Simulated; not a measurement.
# C37H28: results and run times by method

The system is a wire of composition C37H28. A run at the HSE06 level (65 atoms, 1×1×4 k mesh) needed 11 min, on 7 threads of an Arm Neoverse V2.

Starting cell: 65 atoms, edges of 19.400, 19.400 and 3.554 Å, angles of 90°. Relaxation of the atoms, computed with an electronic-structure code. Further output: populations. Settings: plane waves to 420 eV with PAW; a 1×1×6 k mesh; no spin polarisation. PBEsol took 2.0 min on 7 threads of an Arm Neoverse V2. Result: gap 3.40 eV.

Cell: 65 atoms, edges of 19.400, 19.400 and 3.554 Å, angles of 90°. Its atoms' positions may differ from those above. Single point with forces, populations and analysis of states, computed with an electronic-structure code. Settings: plane waves to 420 eV with PAW; a 1×1×4 k mesh; no spin polarisation. HSE06 took 11 min on 7 threads of an Arm Neoverse V2. Result: gap 4.22 eV, largest force 0.513 eV/Å.

The forces show that the atoms are well away from equilibrium.

The HSE06 run was launched with `dft run in.yaml --threads 7 --pin off --max-ram 13300MiB --runs-dir r --events-out ev --progress --plain`.

Each time is the wall time of a single run on a host shared with other jobs, which makes it rough. The times of the program are those of a development build of December 2026. Gaps lie between the cell's highest filled and lowest empty level on the k mesh. The results hold for the settings shown, and need not be converged.
